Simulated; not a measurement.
AlSi4 at 9 levels of theory: results, times and hardware

AlSi4 has 5 atoms, and is taken here with a charge of +1 and with spin multiplicity 1. A run at the CCSD(T)/def2-TZVPP level (210 basis functions) took 32 s, on 4 threads of an Arm Neoverse V1, building on an earlier run. Every run below took under a minute.

Neighbour distances: Si–Si 2.33 to 2.40 Å, Al–Si 2.43 to 2.60 Å. Single points, computed with an electronic-structure code. Settings: no search from other starts. Each one ran with 4 threads of an Arm Neoverse V1.

Method     Basis                       Energy (hartree)  Correlation energy (hartree)  HOMO–LUMO gap (eV)  Wall time  Notes
PBE-D4     def2-TZVP (185 functions)   −1399.40752       –                             0.91                2.2 s      started from an earlier run; also forces
B97M-V     def2-TZVP (185 functions)   −1399.74948       –                             1.11                7.5 s      started from an earlier run
r²SCAN-D4  def2-TZVP (185 functions)   −1399.96109       –                             1.04                4.6 s      started from an earlier run
HF         STO-3G (45 functions)       −1381.06760       –                             6.39                0.20 s
PBE0-D4    def2-TZVP (185 functions)   −1399.50448       –                             2.20                3.0 s      started from an earlier run
ωB97X-V    def2-TZVP (185 functions)   −1399.81493       –                             5.73                8.0 s      started from an earlier run
PBE-QIDH   def2-TZVP (185 functions)   −1399.03884       –                             –                   5.5 s      25 frozen orbitals; started from an earlier run
MP2        def2-TZVP (185 functions)   −1397.78413       −0.48828                      –                   2.6 s      25 frozen orbitals; started from an earlier run
CCSD(T)    def2-TZVPP (210 functions)  −1397.86223       −0.56602                      –                   32 s       25 frozen orbitals; started from an earlier run

No ratio to PBE-D4/def2-TZVP is drawn for the higher levels, since the runs differ in settings.

The CCSD(T)/def2-TZVPP run was launched with:
    dft run in.yaml --threads 4 --pin off --events-out ev --progress --plain --max-ram 4787MiB

Each time is the wall time of a single run on a host shared with other jobs, which makes it rough. The program was a development build of December 2026, and later builds may differ in speed. Results belong to these settings; their convergence is not shown here.
